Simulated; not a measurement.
# How long does CCSD(T) take for NH3F?

NH3F has 5 atoms, and is taken here with a charge of −1 and with spin multiplicity 1. A run at the CCSD(T)/def2-QZVPPD level (226 basis functions) needed 52 s, on 4 threads of an Arm Neoverse N1.

Neighbour distances: F–H 0.95 Å, N–H 1.02 Å. No bond of normal length joins HF and NH2, which come within 1.70 Å. Single points, computed with an electronic-structure code. Each run used 4 threads of an Arm Neoverse N1.

| Method | Basis | Energy (hartree) | Correlation energy (hartree) | Wall time | Notes |
| --- | --- | --- | --- | --- | --- |
| PBE-D4 | def2-TZVPPD | −156.31350 | – | 0.60 s |  |
| r²SCAN-D4 | def2-TZVPPD | −156.39623 | – | 1.4 s |  |
| B3LYP-D4 | def2-TZVPPD | −156.48561 | – | 0.78 s |  |
| PBE0-D4 | def2-TZVPPD | −156.31008 | – | 0.68 s |  |
| ωB97M-V | def2-TZVPPD | −156.41741 | – | 2.2 s |  |
| B2PLYP | def2-TZVPPD | −156.37791 | – | 1.3 s | 2 frozen orbitals |
| CCSD(T) | def2-TZVPPD | −156.22174 | −0.55378 | 5.6 s | 2 frozen orbitals |
| CCSD(T) | def2-QZVPPD (226 functions) | −156.26672 | −0.59143 | 52 s | 2 frozen orbitals |

At the same numerical settings on the same kind of machine, ωB97M-V/def2-TZVPPD took about 1.7 times as long as r²SCAN-D4/def2-TZVPPD, B2PLYP/def2-TZVPPD about as long and CCSD(T)/def2-TZVPPD about 4.2 times. No ratio to r²SCAN-D4/def2-TZVPPD is drawn for B3LYP-D4/def2-TZVPPD, PBE0-D4/def2-TZVPPD or CCSD(T)/def2-QZVPPD, because of different settings or a very short run.

The CCSD(T)/def2-QZVPPD run was launched with `dft run input.yaml --threads 4 --pin off --max-ram 10240MiB --backend cpu --events-out ev --progress --plain --runs-dir out`.

Times are wall-clock times, each measured once on a host shared with other jobs, which makes it rough. The program was a development build of December 2026, and later builds may differ in speed. Unless noted, its times include a search for a lower state from other starts. The results hold for the settings shown, and need not be converged.
